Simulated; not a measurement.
# Timings for ScSi15C15: PBE, HSE06 and more

The system is a supercell of composition ScSi15C15. A run at the HSE06 level (31 atoms, 1×1×1 shifted k mesh) needed 34 s, on 8 threads of an Arm Neoverse V2, building on an earlier run. Every run below took under a minute.

Cell: 31 atoms, edges of 6.188, 6.188 and 10.129 Å, angles of 90°, 90° and 120°, 10.83 Å³ per atom. Single points with forces, run with an electronic-structure code. Settings: a 1×1×1 shifted k mesh; spin-polarised; total moment held. Each run used 8 threads of an Arm Neoverse V2.

| Method | Basis | Gap (eV) | Largest force (eV/Å) | Net moment (μB) | Wall time | Notes |
| --- | --- | --- | --- | --- | --- | --- |
| LDA | PAW (an earlier set), 420 eV | 0.31 | 0.220 | 1.00 | 3.7 s |  |
| PBE | PAW (an earlier set), 550 eV | 0.48 | 0.026 | 1.00 | 4.6 s |  |
| r²SCAN | PAW (an earlier set), 500 eV | 0.83 | 0.202 | 1.00 | 10 s |  |
| HSE06 | PAW (an earlier set), 420 eV | – | 0.318 | – | 34 s | started from an earlier run; also populations, field gradients and analysis of states |

No ratio to PBE is drawn for r²SCAN or HSE06, since the runs differ in settings. At one k point in this cell, the results of HSE06 may be off.

The HSE06 run was launched with `dft run input.yaml --threads 8 --pin off --max-ram 19783MiB --backend cpu --events-out ev --progress --plain --runs-dir out`.

Each time is the wall time of a single run on a host shared with other jobs, which makes it rough. The times of the program are those of a development build of December 2026. With spin, its times can include a search for a lower state. Gaps lie between the cell's highest filled and lowest empty level on the k mesh. The 1×1×1 mesh is coarse, and a denser one would cost more. Results belong to these settings; their convergence is not shown here.
